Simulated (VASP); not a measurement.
The cost of calculations on MgCu3Hg2P3

The system is a crystal of composition MgCu3Hg2P3. A run at the r²SCAN level (9 atoms, 12×12×4 k mesh) finished in 30 min in VASP, with 1 MPI rank on an Intel Xeon (Emerald Rapids).

Cell: 9 atoms, space group P3m1, edges of 4.135, 4.135 and 11.297 Å, angles of 90°, 90° and 120°, 18.58 Å³ per atom. Single points with forces and stress, computed with VASP 6.6.1. Settings: a 12×12×4 k mesh; no spin polarisation.

Method  Basis                        Gap (eV)  Pressure (GPa)  Largest force (eV/Å)  Wall time  Hardware                                 Notes
PBE     PAW (Cu, Hg, Mg, P), 600 eV  none      0.2             0.017                 13 min     1 MPI rank, AMD EPYC (Zen 5)
r²SCAN  PAW (Cu, Hg, Mg, P), 660 eV  none      −2.0            0.116                 30 min     1 MPI rank, Intel Xeon (Emerald Rapids)  also fields on a grid

No cost ratio is given, since the runs differ in hardware and settings. The time of r²SCAN includes a first step with PBE, which took 10 min.

Each step of the r²SCAN run was launched with:
    mpirun -np 1 vasp_std > vasp.out

Times are wall-clock times, each measured once on a host shared with other jobs, which makes it rough. Results belong to these settings; their convergence is not shown here.
